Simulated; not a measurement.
# Li2La2Ge3: results and run times by method

The system is a crystal of composition Li2La2Ge3. A relaxation of cell and atoms at the r²SCAN level (14 atoms, 5×5×4 k mesh) took 2.9 min, on 4 threads of an Arm Neoverse V1. Every run below took under five minutes.

Starting cell: 14 atoms, space group Cmcm, edges of 9.767, 9.767 and 7.008 Å, angles of 90°, 90° and 153.2°, 21.55 Å³ per atom. Relaxations of cell and atoms, run with an electronic-structure code. Settings: a 5×5×4 k mesh; no spin polarisation. Hardware for each run: 4 threads of an Arm Neoverse V1.

| Method | Basis | Relaxed volume (Å³/atom) | Gap (eV) | Wall time |
| --- | --- | --- | --- | --- |
| PBE | PAW (an earlier set), 420 eV | 21.88 | 0.02 | 95 s |
| PBEsol | PAW (an earlier set), 420 eV | 21.02 | 0.04 | 2.0 min |
| r²SCAN | PAW (an earlier set), 500 eV | 21.75 | none | 2.9 min |

No ratio to PBE is drawn for r²SCAN, since the runs differ in settings.

The r²SCAN run was launched with `dft run input.yaml --threads 4 --pin off --max-ram 10240MiB --backend cpu --events-out ev --progress --plain --runs-dir out`.

Each time is the wall time of a single run on a host shared with other jobs, which makes it rough. The program was a development build of December 2026, and later builds may differ in speed. Gaps are read on the k mesh, which can miss the band edges. The results hold for the settings shown, and need not be converged.
